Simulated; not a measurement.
# Timings for CoSi216: PBE and HSE06

The system is a supercell of composition CoSi216. A run at the HSE06 level (217 atoms, 1×1×1 shifted k mesh) took 21 min, on one NVIDIA GB300 GPU and 8 threads of an Arm Neoverse V2.

Cell: 217 atoms, edges of 16.298 Å, angles of 90°, 19.95 Å³ per atom. Single point with forces, populations and analysis of states, run with an electronic-structure code. Settings: plane waves to 420 eV with PAW; a 1×1×1 shifted k mesh; spin-polarised; symmetry off. HSE06 took 21 min on one NVIDIA GB300 GPU and 8 threads of an Arm Neoverse V2. Result: largest force 0.317 eV/Å.

At one k point in this cell, the results of HSE06 may be off.

Another structure of this composition, at the start: 217 atoms, edges of 16.409 Å, angles of 90°, 20.36 Å³ per atom. Relaxation of the atoms, run with an electronic-structure code. Settings: plane waves to 420 eV with PAW (an earlier set); a 1×1×1 k mesh; spin-polarised; total moment held. PBE took 10 min on 8 threads of an Intel Xeon Platinum 8259CL (Cascade Lake). Result: gap 0.06 eV, net moment 1.00 μB.

The HSE06 run was launched with `dft run in.yaml --threads 8 --pin off --max-ram 118750MiB --runs-dir r --events-out ev --progress --plain --backend cuda --devices 0,`.

Times are wall-clock times, each measured once on a host shared with other jobs, which makes it rough. Other jobs may have used the GPU too. The times of the program are those of a development build of December 2026. With spin, its times can include a search for a lower state. Gaps lie between the cell's highest filled and lowest empty level on the k mesh. Some runs may not have reached the lowest state. The results hold for the settings shown, and need not be converged.
